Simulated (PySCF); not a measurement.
# Timings for C5H6Zn: PBE0, B3LYP and more

C5H6Zn has 12 atoms, and is taken here with a charge of +2 and with spin multiplicity 1. A run at the B3LYP-D3(BJ)/def2-TZVP level (239 basis functions) finished in 18 s in PySCF, on 1 thread of an Arm Neoverse V1. Every run below took under a minute.

Neighbour distances: Zn–C 2.04 Å, C–C 1.39 to 1.53 Å, C–H 1.09 to 1.11 Å. Single points, computed with PySCF 2.14.0 (with in-house routines). Settings: density fitting.
- B3LYP-D3(BJ) (def2-TZVP, 239 functions): 18 s on 1 thread of an Arm Neoverse V1; energy −1972.91320 hartree, HOMO–LUMO gap 3.70 eV
- BHandHLYP (cc-pVDZ, 143 functions): 6.5 s on 1 thread of an Arm Neoverse V2; energy −1972.66507 hartree, HOMO–LUMO gap 5.64 eV
- PBE0-D3(BJ) (def2-TZVP, 239 functions): 14 s on 1 thread of an Arm Neoverse V1; energy −1972.36640 hartree, HOMO–LUMO gap 4.14 eV

No ratio to B3LYP-D3(BJ)/def2-TZVP is drawn for BHandHLYP/cc-pVDZ, since the runs differ in hardware and settings.

Each time is the wall time of a single run on a shared host, where other jobs can slow it. Results belong to these settings; their convergence is not shown here.
